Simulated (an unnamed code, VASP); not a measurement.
# The cost of calculations on Al4Bi3As

The system is a crystal of composition Al4Bi3As. A run at the HSE06 level (8 atoms, 2×2×2 k mesh) needed 15 s in the unnamed code, on one NVIDIA H100 GPU and 2 threads of an AMD EPYC 7R13 (Zen 3).

Cell: 8 atoms, space group P-43m, edges of 6.189 Å, angles of 90°, 29.63 Å³ per atom. Single points with forces, stress and bands on a path, computed with the unnamed code. Settings: no spin polarisation.

| Method | Basis | k mesh | Gap (eV) | Pressure (GPa) | Largest force (eV/Å) | Wall time | Hardware | Notes |
| --- | --- | --- | --- | --- | --- | --- | --- | --- |
| PBE | PAW, 420 eV | 4×4×4 | none | 1.5 | 0.049 | 12 s | 2 threads, AMD EPYC 7R13 (Zen 3) |  |
| r²SCAN | PAW, 500 eV | 4×4×4 | 0.40 | 0.0 | 0.006 | 8.5 s | 2 threads, AMD EPYC 7R13 (Zen 3) |  |
| HSE06 | PAW, 420 eV | 2×2×2 | 0.62 | −0.2 | 0.085 | 15 s | 1 × NVIDIA H100 + 2 threads, AMD EPYC 7R13 (Zen 3) | also fields on a grid |

No ratio to PBE is drawn for r²SCAN or HSE06, since the runs differ in hardware or settings.

The cell is the same as above. Single points with forces and stress, computed with VASP 6.6.1. Settings: no spin polarisation.

| Method | Basis | k mesh | Gap (eV) | Pressure (GPa) | Largest force (eV/Å) | Hardware | Notes |
| --- | --- | --- | --- | --- | --- | --- | --- |
| PBE | PAW (Al, As, Bi_d), 500 eV | 4×4×4 | none | 1.5 | 0.035 | 1 MPI rank, Intel Xeon | also fields on a grid |
| r²SCAN | PAW (Al, As_d, Bi_d), 560 eV | 4×4×4 | 0.39 | −0.2 | 0.001 | 1 MPI rank, AMD EPYC (Zen 5) | also fields on a grid |
| HSE06 | PAW (Al, As_d, Bi_d), 400 eV | 2×2×2 | 0.58 | −0.3 | 0.083 | 1 MPI rank, Intel Xeon 6975P-C (Granite Rapids) |  |

Starting cell: 8 atoms, space group P-43m, edges of 6.255 Å, angles of 90°, 30.59 Å³ per atom. Relaxation of cell and atoms, computed with the unnamed code. Further output: fields on a grid. Settings: plane waves to 500 eV with PAW; a 4×4×4 k mesh; no spin polarisation. r²SCAN took 35 s on 2 threads of an AMD EPYC 7R13 (Zen 3). Result: relaxed volume 29.63 Å³/atom, gap 0.40 eV.

The r²SCAN (unnamed code, relaxation) run was launched with `dft run input.yaml --threads 2 --pin off --max-ram 20275MiB --backend cpu --events-out ev --progress --plain --runs-dir out`.

Each time is the wall time of a single run on a host shared with other jobs, which makes it rough. Other jobs may have used the GPU too. The times of the unnamed code are those of a development build of December 2026. Gaps are read on the k mesh, which can miss the band edges. The results hold for the settings shown, and need not be converged.
